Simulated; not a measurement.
# How long does HSE06 take for Ca31Se32?

The system is a supercell of composition Ca31Se32 with a charge of +1 per cell. A run at the HSE06 level (63 atoms, 1×1×1 shifted k mesh) needed 2.1 min, on one NVIDIA H100 GPU and 11 threads of an AMD EPYC 7R13 (Zen 3). Every run below took under five minutes.

Cell: 63 atoms, edges of 11.737 Å, angles of 90°, 25.66 Å³ per atom. Single point with forces, populations, fields on a grid and analysis of states, run with an electronic-structure code. Settings: plane waves to 420 eV with PAW; a 1×1×1 shifted k mesh; spin-polarised; symmetry off. HSE06 took 2.1 min on one NVIDIA H100 GPU and 11 threads of an AMD EPYC 7R13 (Zen 3). Result: largest force 0.109 eV/Å.

At one k point in this cell, the results of HSE06 may be off.

Starting cell: 63 atoms, edges of 11.737 Å, angles of 90°, 25.66 Å³ per atom. Its atoms' positions may differ from those above. Relaxation of the atoms, run with an electronic-structure code. Further output: populations. Settings: plane waves to 420 eV with PAW; a 1×1×1 shifted k mesh; spin-polarised; symmetry off. PBEsol took 9.7 s on one NVIDIA H100 GPU and 11 threads of an AMD EPYC 7R13 (Zen 3). Result: no gap, net moment 0.98 μB.

The HSE06 run was launched with `dft run in.yaml --threads 11 --pin off --max-ram 112100MiB --runs-dir r --events-out ev --progress --plain --backend cuda --devices 0, --max-vram 75GiB`.

Each time is the wall time of a single run on a host shared with other jobs, which makes it rough. Other jobs may have used the GPU too. The program was a development build of December 2026, and later builds may differ in speed. With spin, its times can include a search for a lower state. The 1×1×1 mesh is coarse, and a denser one would cost more. Results belong to these settings; their convergence is not shown here.
